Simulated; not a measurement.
# How long does PBE0 take for Ag2I2?

Ag2I2 has 4 atoms, and is taken here with a charge of −1 and with spin multiplicity 2. A run at the PBE0-D4/def2-TZVPD level (198 basis functions) needed 17 s, on 4 threads of an Arm Neoverse N1, building on an earlier run. Every run below took under a minute.

Neighbour distances: Ag–I 2.77 Å, Ag–Ag 2.82 Å. Single points, run with an electronic-structure code. Settings: def2-TZVPD (198 functions); unrestricted; no search from other starts; core potential; started from an earlier run. Each one ran with 4 threads of an Arm Neoverse N1.

| Method | Energy (hartree) | Wall time |
| --- | --- | --- |
| PBE-D4 | −889.61247 | 8.5 s |
| r²SCAN-D4 | −889.93804 | 24 s |
| PBE0-D4 | −889.62210 | 17 s |

No ratio to PBE-D4 is drawn for r²SCAN-D4 or PBE0-D4, because of a start from an earlier run. The highest filled level lies above zero in at least one run, where the extra charge is then held only by the finite basis.

The PBE0-D4 run was launched with `dft run in.yaml --threads 4 --pin off --events-out ev --progress --plain --max-ram 3916MiB`.

Times are wall-clock times, each measured once on a shared host, where other jobs can slow it. The times of the program are those of a development build of December 2026. Results belong to these settings; their convergence is not shown here.
